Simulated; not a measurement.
WBr6 at 5 levels of theory: results, times and hardware

The system is a crystal of composition WBr6. A run at the HSE06 level (7 atoms, 4×4×4 k mesh) needed 3.0 min, on 4 threads of an Arm Neoverse V1. Every run below took under five minutes.

Cell: 7 atoms, space group R-3, edges of 6.900 Å, angles of 55.1°, 29.40 Å³ per atom. Single points with forces, stress and bands on a path, run with an electronic-structure code. Settings: no spin polarisation. Hardware for each run: 4 threads of an Arm Neoverse V1.

Method  Basis        k mesh  Gap (eV)  Pressure (GPa)  Largest force (eV/Å)  Wall time  Notes
PBE     PAW, 420 eV  6×6×6   0.80      2.2             0.146                 10 s       also fields on a grid
r²SCAN  PAW, 500 eV  6×6×6   0.97      0.9             0.023                 15 s
HSE06   PAW, 420 eV  4×4×4   1.45      0.5             0.313                 3.0 min    also fields on a grid
PBE0    PAW, 420 eV  4×4×4   2.10      0.4             0.315                 3.1 min

No ratio to PBE is drawn for r²SCAN, HSE06 or PBE0, since the runs differ in settings.

Starting cell: 7 atoms, space group R-3, edges of 6.900 Å, angles of 55.2°, 29.48 Å³ per atom. Relaxation of cell and atoms, computed with an electronic-structure code. Settings: plane waves to 500 eV with PAW; a 4×4×4 k mesh; no spin polarisation. r²SCAN+rVV10 took 51 s on 4 threads of an Arm Neoverse V1. Result: relaxed volume 29.40 Å³/atom, gap 0.96 eV.

The HSE06 run was launched with:
    dft run input.yaml --threads 4 --pin off --max-ram 5529MiB --backend cpu --events-out ev --progress --plain --runs-dir out

Each time is the wall time of a single run on a host shared with other jobs, which makes it rough. The program was a development build of December 2026, and later builds may differ in speed. Gaps are read on the k mesh, which can miss the band edges. Results belong to these settings; their convergence is not shown here.
